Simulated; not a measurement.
# The cost of calculations on C10H12HfO2

C10H12HfO2 has 25 atoms, and is taken here with a charge of −1 and with spin multiplicity 2. A run at the PBE0-D4/def2-SVP level (260 basis functions) finished in 21 s, on 4 threads of an AMD EPYC 9R45 (Zen 5).

Neighbour distances include: Hf–O 2.00 Å, Hf–C 2.56 to 2.57 Å, C–C 1.42 to 1.43 Å, O–H 0.97 Å. Single points, computed with an electronic-structure code. Settings: def2-SVP (260 functions); unrestricted; no search from other starts; core potential. Hardware for each run: 4 threads of an AMD EPYC 9R45 (Zen 5).

| Method | Energy (hartree) | Wall time | Notes |
| --- | --- | --- | --- |
| PBE-D4 | −585.87245 | 10 s | started from an earlier run |
| B97M-V | −586.45130 | 48 s | started from an earlier run |
| PBE0-D4 | −585.87538 | 21 s |  |

No ratio to PBE-D4 is drawn for B97M-V or PBE0-D4, because of different settings or a start from an earlier run. The highest filled level lies above zero in at least one run, where the extra charge is then held only by the finite basis.

The PBE0-D4 run was launched with `dft run in.yaml --threads 4 --pin off --events-out ev --progress --plain --max-ram 6963MiB`.

Each time is the wall time of a single run on a host shared with other jobs, which makes it rough. The times of the program are those of a development build of December 2026. The results hold for the settings shown, and need not be converged.
